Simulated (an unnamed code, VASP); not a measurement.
BGe3Sb3: PBEsol and r²SCAN

The system is a crystal of composition BGe3Sb3. A relaxation of cell and atoms at the r²SCAN+rVV10 level (7 atoms, 6×6×6 k mesh) finished in 5.3 min in the unnamed code, on 4 threads of an Intel Xeon at 2.5 GHz (Skylake/Cascade Lake).

Starting cell: 7 atoms, space group R3m, edges of 5.671 Å, angles of 108.3°, 20.92 Å³ per atom. Relaxation of cell and atoms, run with the unnamed code. Settings: plane waves to 500 eV with PAW; a 6×6×6 k mesh; no spin polarisation. r²SCAN+rVV10 took 5.3 min on 4 threads of an Intel Xeon at 2.5 GHz (Skylake/Cascade Lake). Result: relaxed volume 22.00 Å³/atom, no gap.

The cell is the same as at the start above. Single point with forces and stress, computed with VASP 6.6.1. Settings: plane waves to 500 eV with PAW (B, Ge_d, Sb); a 4×4×4 k mesh; no spin polarisation; PBEsol. Result: no gap, pressure 0.0 GPa, largest force 0.066 eV/Å.

The r²SCAN+rVV10 run was launched with:
    dft run input.yaml --threads 4 --pin off --max-ram 4608MiB --backend cpu --events-out ev --progress --plain --runs-dir out

Each time is the wall time of a single run on a shared host, where other jobs can slow it. The times of the unnamed code are those of a development build of December 2026. Results belong to these settings; their convergence is not shown here.
